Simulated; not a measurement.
# The cost of calculations on ScW17S36

The system is a supercell of composition ScW17S36 with a charge of −1 per cell. A run at the r²SCAN level (54 atoms, 3×3×2 k mesh) finished in 3.1 min, on 4 threads of an Arm Neoverse V1. Every run below took under five minutes.

Starting cell: 54 atoms, edges of 9.540, 9.540 and 12.500 Å, angles of 90°, 90° and 120°, 18.24 Å³ per atom. Relaxation of the atoms, run with an electronic-structure code. Further output: populations and field gradients. Settings: plane waves to 420 eV with PAW; a 3×3×2 k mesh; no spin polarisation. PBE took 4.8 min on 4 threads of an Arm Neoverse V1. Result: gap 0.08 eV.

Cell: 54 atoms, edges of 9.540, 9.540 and 12.500 Å, angles of 90°, 90° and 120°, 18.24 Å³ per atom. Its atoms' positions may differ from those above. Single point with forces, stress, populations and field gradients, run with an electronic-structure code. Settings: plane waves to 500 eV with PAW; a 3×3×2 k mesh; no spin polarisation. r²SCAN took 3.1 min on 4 threads of an Arm Neoverse V1. Result: gap 0.13 eV, largest force 0.271 eV/Å.

The r²SCAN run was launched with `dft run input.yaml --threads 4 --pin off --max-ram 8192MiB --backend cpu --events-out ev --progress --plain --runs-dir out`.

Each time is the wall time of a single run on a shared host, where other jobs can slow it. The program was a development build of December 2026, and later builds may differ in speed. Gaps lie between the cell's highest filled and lowest empty level on the k mesh. The results hold for the settings shown, and need not be converged.
